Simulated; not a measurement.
# Timings for HfF3: PBE, CCSDT(Q) and more

HfF3 has 4 atoms, and is taken here with a charge of +1 and with spin multiplicity 5, which need not be its ground state. A run at the CCSDT(Q)/def2-SVP level (74 basis functions) finished in 6.6 min, on one NVIDIA H100 GPU and 2 threads of an AMD EPYC 7R13 (Zen 3).

Neighbour distances: Hf–F 1.91 to 2.13 Å. Single points, computed with an electronic-structure code. Settings: def2-SVP (74 functions); core potential.

| Method | Energy (hartree) | Correlation energy (hartree) | Wall time | Hardware | Notes |
| --- | --- | --- | --- | --- | --- |
| BLYP | −346.78844 | – | 52 s | 1 thread, AMD EPYC 7R13 (Zen 3) | unrestricted |
| PBE | −346.55885 | – | 52 s | 1 thread, AMD EPYC 7R13 (Zen 3) | unrestricted |
| r²SCAN | −346.70382 | – | 2.0 min | 1 thread, AMD EPYC 7R13 (Zen 3) | unrestricted; also forces |
| HF | −345.12519 | – | 23 s | 1 thread, AMD EPYC 7R13 (Zen 3) | unrestricted |
| B3LYP | −346.80052 | – | 64 s | 1 thread, AMD EPYC 7R13 (Zen 3) | unrestricted |
| PBE0 | −346.48187 | – | 88 s | 1 thread, AMD EPYC 7R13 (Zen 3) | unrestricted; also forces |
| ωB97M-V | −346.60227 | – | 3.2 min | 1 thread, AMD EPYC 7R13 (Zen 3) | unrestricted; also forces |
| B2PLYP | −346.37401 | – | 1.8 min | 1 thread, AMD EPYC 7R13 (Zen 3) | 7 frozen orbitals; unrestricted |
| RPA@PBE | −345.99205 | −1.07911 | 63 s | 1 thread, AMD EPYC 7R13 (Zen 3) | 7 frozen orbitals; unrestricted |
| CCSD(T) | −345.67502 | −0.56105 | 5.9 min | 1 thread, AMD EPYC 7R13 (Zen 3) | 7 frozen orbitals; restricted open-shell; also forces |
| CCSDT(Q) | −345.68750 | −0.56231 | 6.6 min | 1 × NVIDIA H100 + 2 threads, AMD EPYC 7R13 (Zen 3) | 7 frozen orbitals; unrestricted |

No ratio to PBE is drawn for the higher levels, because of different hardware or settings or searches for a lower state. The T1 diagnostic reaches 0.051, so coupled cluster is less dependable here than usual.

The CCSDT(Q) run was launched with `dft run in.yaml --threads 2 --pin off --events-out ev --progress --plain --max-ram 16896MiB --backend cuda --devices 0, --max-vram 18GiB`.

Times are wall-clock times, each measured once on a shared host, where other jobs can slow it. Other jobs may have used the GPU too. The program was a development build of December 2026, and later builds may differ in speed. Unless noted, its times include a search for a lower state from other starts. Results belong to these settings; their convergence is not shown here.
